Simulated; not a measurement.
# How long does CCSD(T) take for C4H6Si2?

C4H6Si2 has 12 atoms, and is taken here as neutral and with spin multiplicity 1. A run at the CCSD(T)/def2-TZVPP level (292 basis functions) took 3.8 min, on 4 threads of an Arm Neoverse V2. Every run below took under five minutes.

Neighbour distances include: Si–Si 2.57 Å, Si–C 1.81 to 1.91 Å, C–C 1.21 to 1.33 Å, Si–H 1.48 to 1.61 Å. Single points, run with an electronic-structure code. Each one ran with 4 threads of an Arm Neoverse V2.

| Method | Basis | Energy (hartree) | Correlation energy (hartree) | HOMO–LUMO gap (eV) | Dipole (D) | Wall time | Notes |
| --- | --- | --- | --- | --- | --- | --- | --- |
| LDA | def2-TZVPP (292 functions) | −731.17425 | – | 2.79 | – | 1.6 s |  |
| revPBE-D4 | def2-TZVPP (292 functions) | −734.82292 | – | 2.90 | – | 2.5 s |  |
| B97M-V | def2-TZVPP (292 functions) | −734.81165 | – | 3.25 | – | 12 s |  |
| r²SCAN-D4 | def2-TZVPP (292 functions) | −734.80073 | – | 3.17 | 2.06 | 6.0 s | also forces |
| CAM-B3LYP-D4 | def2-TZVPP (292 functions) | −734.87197 | – | 6.83 | – | 4.6 s |  |
| HSE06-D4 | def2-TZVPP (292 functions) | −734.49453 | – | 3.84 | – | 4.3 s |  |
| PBE0-D4 | def2-TZVPP (292 functions) | −734.51705 | – | 4.60 | – | 3.9 s |  |
| B2PLYP | def2-TZVPP (292 functions) | −734.56625 | – | – | – | 8.5 s | 14 frozen orbitals |
| MP2 | def2-QZVPP (548 functions) | −733.68916 | −0.90916 | – | – | 33 s | 14 frozen orbitals |
| RPA@PBE | def2-TZVPP (292 functions) | −734.13212 | −1.44856 | – | – | 7.0 s | 14 frozen orbitals |
| CCSD(T) | def2-TZVPP (292 functions) | −733.70629 | −0.95016 | – | – | 3.8 min | 14 frozen orbitals |

On like hardware and at like settings, B2PLYP/def2-TZVPP took about 5.2 times as long as LDA/def2-TZVPP, RPA@PBE/def2-TZVPP about 4.2 times and CCSD(T)/def2-TZVPP about 140 times. No ratio to LDA/def2-TZVPP is drawn for r²SCAN-D4/def2-TZVPP or MP2/def2-QZVPP, since the runs differ in settings.

The CCSD(T)/def2-TZVPP run was launched with `dft run in.yaml --threads 4 --pin off --events-out ev --progress --plain --max-ram 10444MiB`.

Times are wall-clock times, each measured once on a host shared with other jobs, which makes it rough. The times of the program are those of a development build of December 2026. Unless noted, its times include a search for a lower state from other starts. Results belong to these settings; their convergence is not shown here.
